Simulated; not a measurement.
The cost of calculations on B31BiAs32

The system is a supercell of composition B31BiAs32 with a charge of −1 per cell. A run at the HSE06 level (64 atoms, 1×1×1 shifted k mesh) took 53 s, on one NVIDIA GB300 GPU and 8 threads of an Arm Neoverse V2.

Cell: 64 atoms, edges of 9.536 Å, angles of 90°, 13.55 Å³ per atom. Single point with forces, populations and analysis of states, computed with an electronic-structure code. Settings: plane waves to 420 eV with PAW; a 1×1×1 shifted k mesh; spin-polarised; symmetry off. HSE06 took 53 s on one NVIDIA GB300 GPU and 8 threads of an Arm Neoverse V2. Result: largest force 0.211 eV/Å.

At one k point in this cell, the results of HSE06 may be off.

Starting cell: 64 atoms, edges of 9.536 Å, angles of 90°, 13.55 Å³ per atom. Its atoms' positions may differ from those above. Relaxation of the atoms, run with an electronic-structure code. Further output: populations. Settings: plane waves to 420 eV with PAW; a 1×1×1 shifted k mesh; spin-polarised; symmetry off. PBEsol took 11 s on one NVIDIA GB300 GPU and 8 threads of an Arm Neoverse V2. Result: gap 0.08 eV, net moment 0.99 μB.

The HSE06 run was launched with:
    dft run in.yaml --threads 8 --pin off --max-ram 118750MiB --runs-dir r --events-out ev --progress --plain --backend cuda --devices 0,

Each time is the wall time of a single run on a shared host, where other jobs can slow it. Other jobs may have used the GPU too. The times of the program are those of a development build of December 2026. With spin, its times can include a search for a lower state. Gaps lie between the cell's highest filled and lowest empty level on the k mesh. Results belong to these settings; their convergence is not shown here.
